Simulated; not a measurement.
The cost of calculations on Ge4Te

Ge4Te has 5 atoms, and is taken here with a charge of −1 and with spin multiplicity 2. A run at the PBE0-D4/def2-TZVPD level (275 basis functions) needed 25 s, on 4 threads of an Arm Neoverse V2.

Neighbour distances: Ge–Te 2.74 to 2.79 Å, Ge–Ge 2.52 to 2.77 Å. Single points, computed with an electronic-structure code. Settings: def2-TZVPD (275 functions); unrestricted; no search from other starts; core potential. Each one ran with 4 threads of an Arm Neoverse V2.

Method     Energy (hartree)  Wall time  Notes
PBE-D4     −8574.99020       13 s       started from an earlier run
r²SCAN-D4  −8576.29306       27 s       started from an earlier run
PBE0-D4    −8575.20102       25 s

No ratio to PBE-D4 is drawn for r²SCAN-D4 or PBE0-D4, because of different settings or a start from an earlier run. The highest filled level lies above zero in at least one run, where the extra charge is then held only by the finite basis.

The PBE0-D4 run was launched with:
    dft run in.yaml --threads 4 --pin off --events-out ev --progress --plain --max-ram 4787MiB

Each time is the wall time of a single run on a host shared with other jobs, which makes it rough. The program was a development build of December 2026, and later builds may differ in speed. The results hold for the settings shown, and need not be converged.
